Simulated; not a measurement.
# What r²SCAN and PBE0 cost for C5H6N2O2

C5H6N2O2 (SMILES COc1ccn(C=O)n1) has 15 atoms, and is taken here as neutral and with spin multiplicity 3, which need not be its ground state. A run at the PBE0/def2-SVPD level (234 basis functions) needed 68 s, on 2 threads of an Arm Neoverse V1. Every run below took under five minutes.

Neighbour distances include: C–O 1.20 to 1.41 Å, N–N 1.35 Å, C–N 1.31 to 1.39 Å, C–C 1.37 to 1.43 Å. Single point, computed with an electronic-structure code. Settings: def2-SVPD (234 functions); unrestricted. PBE0 took 68 s on 2 threads of an Arm Neoverse V1. Result: energy −453.11140 hartree.

Another geometry was used too. Neighbour distances include: C–O 1.20 to 1.42 Å, N–N 1.36 Å, C–N 1.31 to 1.37 Å, C–C 1.36 to 1.43 Å. Single point, run with an electronic-structure code. Settings: def2-SVP (156 functions); unrestricted; no search from other starts. r²SCAN-D4 took 14 s on 2 threads of an Arm Neoverse V1. Result: energy −453.34692 hartree.

The PBE0/def2-SVPD run was launched with `dft run input.yaml --threads 2 --pin off --max-ram 5220MiB --events-out events.jsonl --progress --plain --runs-dir runs`.

Each time is the wall time of a single run on a shared host, where other jobs can slow it. The program was a development build of December 2026, and later builds may differ in speed. Unless noted, its times include a search for a lower state from other starts. The results hold for the settings shown, and need not be converged.
